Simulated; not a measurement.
# Timings for Ge3As4: PBE and r²SCAN

The system is a crystal of composition Ge3As4. A relaxation of cell and atoms at the r²SCAN+rVV10 level (7 atoms, 6×6×4 k mesh) needed 1.8 min, on 4 threads of an Arm Neoverse V2.

Starting cell: 7 atoms, space group C2/m, edges of 7.100, 7.100 and 6.439 Å, angles of 114.5°, 114.5° and 30.2°, 21.08 Å³ per atom. Relaxation of cell and atoms, computed with an electronic-structure code. Settings: plane waves to 500 eV with PAW; a 6×6×4 k mesh; no spin polarisation. r²SCAN+rVV10 took 1.8 min on 4 threads of an Arm Neoverse V2. Result: relaxed volume 21.26 Å³/atom, no gap.

Starting cell: 7 atoms, space group C2/m, edges of 6.517, 6.517 and 6.291 Å, angles of 118.8°, 118.8° and 32.6°, 17.78 Å³ per atom. Relaxation of cell and atoms, run with an electronic-structure code. Settings: plane waves to 420 eV with PAW; a 5×5×3 k mesh; no spin polarisation. PBE took 89 s on 1 thread of an AMD EPYC 9R45 (Zen 5). Result: relaxed volume 22.37 Å³/atom, no gap.

The r²SCAN+rVV10 run was launched with `dft run input.yaml --threads 4 --pin off --max-ram 4608MiB --backend cpu --events-out ev --progress --plain --runs-dir out`.

Each time is the wall time of a single run on a host shared with other jobs, which makes it rough. The times of the program are those of a development build of December 2026. The results hold for the settings shown, and need not be converged.
